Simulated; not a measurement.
# VH6O3F3: results and run times by method

VH6O3F3 has 13 atoms, and is taken here as neutral and with spin multiplicity 1. A run at the MP2/def2-TZVP level (267 basis functions) finished in 26 s, on 4 threads of an Arm Neoverse V1, building on an earlier run. Every run below took under a minute.

Neighbour distances: V–F 1.75 to 1.86 Å, V–O 2.07 to 2.28 Å, V–H 2.25 Å, O–H 0.97 to 0.99 Å. Single points, run with an electronic-structure code. Settings: def2-TZVP (267 functions); no search from other starts; started from an earlier run. Each run used 4 threads of an Arm Neoverse V1.

| Method | Energy (hartree) | Correlation energy (hartree) | HOMO–LUMO gap (eV) | Wall time | Notes |
| --- | --- | --- | --- | --- | --- |
| PBE-D4 | −1472.51286 | – | – | 3.8 s |  |
| r²SCAN-D4 | −1472.99659 | – | 0.25 | 8.0 s |  |
| HF | −1469.70030 | – | 13.93 | 13 s |  |
| HSE06-D4 | −1472.47937 | – | 2.78 | 8.0 s |  |
| PBE0-D4 | −1472.51089 | – | 3.59 | 7.5 s |  |
| ωB97M-V | −1473.03950 | – | 8.73 | 57 s |  |
| MP2 | −1471.59651 | −1.89620 | – | 26 s | 11 frozen orbitals |

No ratio to PBE-D4 is drawn for the higher levels, because of a start from an earlier run.

The MP2 run was launched with `dft run in.yaml --threads 4 --pin off --events-out ev --progress --plain --max-ram 8704MiB`.

Times are wall-clock times, each measured once on a host shared with other jobs, which makes it rough. The times of the program are those of a development build of December 2026. Results belong to these settings; their convergence is not shown here.
